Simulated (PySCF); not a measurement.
# SiP2H5Cl: results and run times by method

SiP2H5Cl (SMILES P[SiH](P)Cl) has 9 atoms, and is taken here as neutral and with spin multiplicity 1. An NMR calculation at the PBE0/cc-pVTZ level (206 basis functions) finished in 16 s in PySCF, on 1 thread of an Arm Neoverse V1. Every run below took under a minute.

Neighbour distances: Si–Cl 2.03 Å, Si–P 2.27 Å, P–H 1.39 Å, Si–H 1.47 Å. NMR calculations, run with PySCF 2.14.0 (with in-house routines). Settings: density fitting. Each run used 1 thread of an Arm Neoverse V1.

| Method | Basis | Mean H shielding (ppm) | HOMO–LUMO gap (eV) | Wall time | Notes |
| --- | --- | --- | --- | --- | --- |
| PBE | pcSseg-2 (242 functions) | 28.95 | 4.82 | 27 s |  |
| PBE0 | cc-pVTZ (206 functions) | 29.08 | 6.83 | 16 s | continuum solvent, tetrahydrofuran |

No cost ratio is given, since the runs differ in settings.

Times are wall-clock times, each measured once on a shared host, where other jobs can slow it. The results hold for the settings shown, and need not be converged.
